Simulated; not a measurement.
What r²SCAN and CCSD(T) cost for CH2MgO

CH2MgO (SMILES [CH2][O][Mg]) has 5 atoms, and is taken here as neutral and with spin multiplicity 3, which need not be its ground state. A run at the CCSD(T)/def2-TZVPP level (122 basis functions) took 2.0 min, on 1 thread of an Intel Xeon at 2.5 GHz (Skylake/Cascade Lake). Every run below took under five minutes.

Neighbour distances: Mg–O 1.81 Å, C–O 1.32 Å, C–H 1.10 Å. Single point, computed with an electronic-structure code. Settings: def2-TZVPP (122 functions); unrestricted. CCSD(T) (3 frozen orbitals) took 2.0 min on 1 thread of an Intel Xeon at 2.5 GHz (Skylake/Cascade Lake). Result: energy −314.12355 hartree, correlation energy −0.59964 hartree.

Another geometry was used too. Neighbour distances: Mg–O 1.86 Å, C–O 1.27 Å, C–H 1.09 Å. Single point, computed with an electronic-structure code. Settings: def2-SVP (56 functions); unrestricted; no search from other starts. r²SCAN-D4 took 3.9 s on 1 thread of an Intel Xeon at 2.5 GHz (Skylake/Cascade Lake). Result: energy −314.30437 hartree.

The CCSD(T)/def2-TZVPP run was launched with:
    dft run input.yaml --threads 1 --pin off --max-ram 2610MiB --events-out events.jsonl --progress --plain --runs-dir runs

Times are wall-clock times, each measured once on a host shared with other jobs, which makes it rough. The program was a development build of December 2026, and later builds may differ in speed. Unless noted, its times include a search for a lower state from other starts. Results belong to these settings; their convergence is not shown here.
